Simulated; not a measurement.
# GaSi4: results and run times by method

GaSi4 has 5 atoms, and is taken here as neutral and with spin multiplicity 2. A run at the CCSD(T)/def2-TZVP level (196 basis functions) needed 10 min, on 4 threads of an Arm Neoverse V2, building on an earlier run.

Neighbour distances: Ga–Si 2.45 Å, Si–Si 2.21 Å. Single points, run with an electronic-structure code. Settings: def2-TZVP (196 functions); unrestricted; no search from other starts; started from an earlier run. Each one ran with 4 threads of an Arm Neoverse V2.

| Method | Energy (hartree) | Correlation energy (hartree) | Wall time | Notes |
| --- | --- | --- | --- | --- |
| PBE-D4 | −3081.89187 | – | 4.8 s | also forces |
| r²SCAN-D4 | −3082.62187 | – | 35 s |  |
| B3LYP-D4 | −3082.86151 | – | 22 s |  |
| BHLYP-D4 | −3082.69481 | – | 22 s |  |
| PBE0-D4 | −3082.00326 | – | 23 s |  |
| CCSD(T) | −3079.54264 | −0.70257 | 10 min | 29 frozen orbitals |

No ratio to PBE-D4 is drawn for the higher levels, since the runs differ in settings. ⟨S²⟩ of the unrestricted determinant reaches 1.62, against 0.75 for a pure spin state. The T1 diagnostic reaches 0.065, so coupled cluster is less dependable here than usual.

The CCSD(T) run was launched with `dft run in.yaml --threads 4 --pin off --events-out ev --progress --plain --max-ram 4787MiB`.

Each time is the wall time of a single run on a shared host, where other jobs can slow it. The program was a development build of December 2026, and later builds may differ in speed. The results hold for the settings shown, and need not be converged.
